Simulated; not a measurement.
# The cost of calculations on Ta2Te6

Ta2Te6 has 8 atoms, and is taken here as neutral and with spin multiplicity 1. A run at the PBE0-D4/def2-TZVP level (380 basis functions) finished in 52 s, on 4 threads of an Arm Neoverse V1, building on an earlier run.

Neighbour distances: Ta–Ta 2.82 Å, Ta–Te 2.53 to 3.16 Å, Te–Te 2.81 Å. Single points, run with an electronic-structure code. Settings: def2-TZVP (380 functions); no search from other starts; core potential; started from an earlier run. Each one ran with 4 threads of an Arm Neoverse V1.
- PBE-D4 (also forces): 19 s; energy −1722.59408 hartree, HOMO–LUMO gap 0.77 eV, dipole 4.30 D
- r²SCAN-D4: 36 s; energy −1723.21803 hartree, HOMO–LUMO gap 0.92 eV
- PBE0-D4: 52 s; energy −1722.57783 hartree, HOMO–LUMO gap 2.06 eV

No ratio to PBE-D4 is drawn for r²SCAN-D4 or PBE0-D4, since the runs differ in settings.

The PBE0-D4 run was launched with `dft run in.yaml --threads 4 --pin off --events-out ev --progress --plain --max-ram 6963MiB`.

Times are wall-clock times, each measured once on a host shared with other jobs, which makes it rough. The times of the program are those of a development build of December 2026. Results belong to these settings; their convergence is not shown here.
